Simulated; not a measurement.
# How long does CCSD(T) take for SiH3OBr?

SiH3OBr has 6 atoms, and is taken here as neutral and with spin multiplicity 1. A run at the CCSD(T)/def2-TZVPP level (163 basis functions) took 22 s, on 4 threads of an Arm Neoverse V1. Every run below took under a minute.

Neighbour distances: Si–Br 2.22 Å, Si–O 1.63 Å, Si–H 1.47 to 1.48 Å, O–H 0.96 Å. The geometry need not be a minimum. Single points, run with an electronic-structure code. Each one ran with 4 threads of an Arm Neoverse V1.

| Method | Basis | Energy (hartree) | Correlation energy (hartree) | HOMO–LUMO gap (eV) | Wall time | Notes |
| --- | --- | --- | --- | --- | --- | --- |
| BLYP-D4 | def2-TZVPP (163 functions) | −2940.82808 | – | – | 0.95 s |  |
| PBE-D4 | def2-TZVPP (163 functions) | −2940.19497 | – | – | 1.0 s |  |
| B97M-V | def2-TZVPP (163 functions) | −2940.25257 | – | – | 4.1 s |  |
| r²SCAN-D4 | def2-TZVPP (163 functions) | −2940.73689 | – | – | 2.3 s |  |
| B3LYP-D4 | def2-TZVPP (163 functions) | −2940.87275 | – | – | 1.4 s |  |
| PBE0-D4 | def2-TZVPP (163 functions) | −2940.31536 | – | 8.48 | 1.3 s |  |
| ωB97M-V | def2-TZVPP (163 functions) | −2940.62330 | – | – | 4.2 s |  |
| B2PLYP | def2-TZVPP (163 functions) | −2940.26268 | – | – | 2.2 s | 15 frozen orbitals |
| MP2 | def2-QZVPP (306 functions) | −2939.15739 | −0.98813 | – | 8.5 s | 15 frozen orbitals |
| RPA@PBE | def2-TZVPP (163 functions) | −2939.07141 | −1.00848 | – | 1.9 s | 15 frozen orbitals |
| CCSD(T) | def2-TZVPP (163 functions) | −2938.79040 | −0.68372 | – | 22 s | 15 frozen orbitals |

On like hardware and at like settings, B2PLYP/def2-TZVPP took about 2.2 times as long as PBE-D4/def2-TZVPP, RPA@PBE/def2-TZVPP about 1.9 times and CCSD(T)/def2-TZVPP about 22 times. No ratio to PBE-D4/def2-TZVPP is drawn for MP2/def2-QZVPP, since the runs differ in settings.

The CCSD(T)/def2-TZVPP run was launched with `dft run in.yaml --threads 4 --pin off --events-out ev --progress --plain --max-ram 9574MiB`.

Each time is the wall time of a single run on a shared host, where other jobs can slow it. The times of the program are those of a development build of December 2026. Unless noted, its times include a search for a lower state from other starts. The results hold for the settings shown, and need not be converged.
